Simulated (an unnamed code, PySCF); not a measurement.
# Timings for C7H14O: PBE, CCSD(T) and more

C7H14O (SMILES CC1CCC(O)CC1) has 22 atoms, and is taken here as neutral and with spin multiplicity 1. A run at the CCSD(T)/def2-TZVPP level (444 basis functions) needed 25 s in the unnamed code, on one NVIDIA H100 GPU and 2 threads of an AMD EPYC 7R13 (Zen 3).

Neighbour distances: C–O 1.42 Å, C–C 1.52 to 1.53 Å, O–H 0.96 Å, C–H 1.09 to 1.10 Å. Single points, computed with the unnamed code. Hardware for each run: one NVIDIA H100 GPU and 2 threads of an AMD EPYC 7R13 (Zen 3).

| Method | Basis | Energy (hartree) | Correlation energy (hartree) | HOMO–LUMO gap (eV) | Dipole (D) | Wall time | Notes |
| --- | --- | --- | --- | --- | --- | --- | --- |
| BLYP-D4 | def2-TZVPP (444 functions) | −350.39968 | – | 5.92 | – | 3.4 s |  |
| revPBE-D4 | def2-TZVPP (444 functions) | −350.48911 | – | 6.03 | – | 2.4 s |  |
| B97M-V | def2-TZVPP (444 functions) | −350.53474 | – | 6.62 | – | 4.1 s |  |
| r²SCAN-D4 | def2-TZVPP (444 functions) | −350.34081 | – | 6.91 | 1.78 | 4.0 s | also forces |
| HSE06-D4 | def2-TZVPP (444 functions) | −350.12231 | – | 7.61 | – | 3.0 s |  |
| PBE0-D4 | def2-TZVPP (444 functions) | −350.14447 | – | 8.39 | – | 2.4 s |  |
| r²SCAN0-D4 | def2-TZVPP (444 functions) | −350.31265 | – | 9.01 | – | 2.8 s |  |
| PBE-QIDH | def2-TZVPP (444 functions) | −350.08633 | – | – | – | 3.0 s | 8 frozen orbitals |
| MP2 | def2-QZVPP (876 functions) | −349.79294 | −1.54658 | – | – | 13 s | 8 frozen orbitals |
| RPA@PBE | def2-TZVPP (444 functions) | −350.53171 | −2.37854 | – | – | 4.2 s | 8 frozen orbitals |
| CCSD(T) | def2-TZVPP (444 functions) | −349.81189 | −1.58147 | – | – | 25 s | 8 frozen orbitals |

No ratio to BLYP-D4/def2-TZVPP is drawn for the higher levels, because of different settings or a GPU on a shared host.

Another geometry was used too. Neighbour distances: C–O 1.42 Å, C–C 1.52 Å, O–H 0.96 Å, C–H 1.09 to 1.10 Å. Single points, run with PySCF 2.14.0. Settings: def2-SVP (182 functions). Each run used 1 thread of an Intel Xeon at 2.7 GHz.

| Method | Energy (hartree) | HOMO–LUMO gap (eV) | Dipole (D) |
| --- | --- | --- | --- |
| PBE | −349.68393 | 6.54 | 1.56 |
| r²SCAN | −349.94082 | 7.55 | 1.66 |
| PBE0 | −349.74627 | 9.09 | 1.69 |

The CCSD(T)/def2-TZVPP run was launched with `dft run in.yaml --threads 2 --pin off --events-out ev --progress --plain --max-ram 22528MiB --backend cuda --devices 0, --max-vram 18GiB`.

Each time is the wall time of a single run on a host shared with other jobs, which makes it rough. Other jobs may have used the GPU too. The times of the unnamed code are those of a development build of December 2026. Unless noted, its times include a search for a lower state from other starts. The results hold for the settings shown, and need not be converged.
